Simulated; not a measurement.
# Timings for C9H9CuN2: PBE, B2PLYP and more

C9H9CuN2 has 21 atoms, and is taken here with a charge of +1 and with spin multiplicity 2. A run at the B2PLYP/def2-TZVP level (440 basis functions) needed 77 s, on 4 threads of an Intel Xeon 6975P-C (Granite Rapids), building on an earlier run. Every run below took under five minutes.

Neighbour distances include: Cu–C 1.90 to 1.91 Å, C–N 1.37 to 1.39 Å, C–C 1.37 to 1.42 Å, N–H 1.02 Å. Single points, run with an electronic-structure code. Settings: def2-TZVP (440 functions); unrestricted; no search from other starts. Each run used 4 threads of an Intel Xeon 6975P-C (Granite Rapids).

| Method | Energy (hartree) | Wall time | Notes |
| --- | --- | --- | --- |
| PBE-D4 | −2097.52283 | 17 s | started from an earlier run |
| PBE0-D4 | −2097.53322 | 2.4 min |  |
| B2PLYP | −2097.58646 | 77 s | 20 frozen orbitals; started from an earlier run |

No ratio to PBE-D4 is drawn for PBE0-D4 or B2PLYP, because of different settings or a start from an earlier run.

The B2PLYP run was launched with `dft run in.yaml --threads 4 --pin off --events-out ev --progress --plain --max-ram 6963MiB`.

Times are wall-clock times, each measured once on a host shared with other jobs, which makes it rough. The program was a development build of December 2026, and later builds may differ in speed. The results hold for the settings shown, and need not be converged.
